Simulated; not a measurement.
# How long does CCSD(T) take for CH7FNPSi?

CH7FNPSi (SMILES CN(P)[SiH2]F) has 12 atoms, and is taken here as neutral and with spin multiplicity 1. A run at the CCSD(T)/def2-TZVPP level (275 basis functions) needed 3.3 min, on 4 threads of an Arm Neoverse V2. Every run below took under five minutes.

Neighbour distances include: Si–F 1.60 Å, P–N 1.72 Å, Si–N 1.71 Å, C–N 1.46 Å. Single points, run with an electronic-structure code. Hardware for each run: 4 threads of an Arm Neoverse V2.

| Method | Basis | Energy (hartree) | Correlation energy (hartree) | HOMO–LUMO gap (eV) | Dipole (D) | Wall time | Notes |
| --- | --- | --- | --- | --- | --- | --- | --- |
| LDA | def2-TZVPP (275 functions) | −824.03102 | – | 4.91 | – | 1.4 s |  |
| BLYP-D4 | def2-TZVPP (275 functions) | −827.90160 | – | 5.10 | – | 2.2 s |  |
| B97M-V | def2-TZVPP (275 functions) | −827.73361 | – | 5.64 | – | 11 s |  |
| r²SCAN-D4 | def2-TZVPP (275 functions) | −827.79171 | – | 5.62 | 1.18 | 5.0 s | also forces |
| HSE06-D4 | def2-TZVPP (275 functions) | −827.46162 | – | 6.45 | – | 3.4 s |  |
| PBE0-D4 | def2-TZVPP (275 functions) | −827.48544 | – | 7.23 | – | 3.3 s |  |
| r²SCAN0-D4 | def2-TZVPP (275 functions) | −827.76208 | – | 7.57 | – | 6.0 s |  |
| B2PLYP | def2-TZVPP (275 functions) | −827.56259 | – | – | – | 6.0 s | 13 frozen orbitals |
| MP2 | def2-TZVP (209 functions) | −826.58343 | −0.88959 | – | – | 22 s | 13 frozen orbitals; also forces |
| RPA@PBE | def2-TZVPP (275 functions) | −827.14830 | −1.52090 | – | – | 6.0 s | 13 frozen orbitals |
| CCSD(T) | def2-TZVPP (275 functions) | −826.69473 | −0.99877 | – | – | 3.3 min | 13 frozen orbitals |

With matching settings and hardware, B2PLYP/def2-TZVPP took about 4.3 times as long as LDA/def2-TZVPP, RPA@PBE/def2-TZVPP about 4.3 times and CCSD(T)/def2-TZVPP about 140 times. No ratio to LDA/def2-TZVPP is drawn for r²SCAN-D4/def2-TZVPP or MP2/def2-TZVP, since the runs differ in settings.

The CCSD(T)/def2-TZVPP run was launched with `dft run in.yaml --threads 4 --pin off --events-out ev --progress --plain --max-ram 10444MiB`.

Each time is the wall time of a single run on a shared host, where other jobs can slow it. The times of the program are those of a development build of December 2026. Unless noted, its times include a search for a lower state from other starts. Results belong to these settings; their convergence is not shown here.
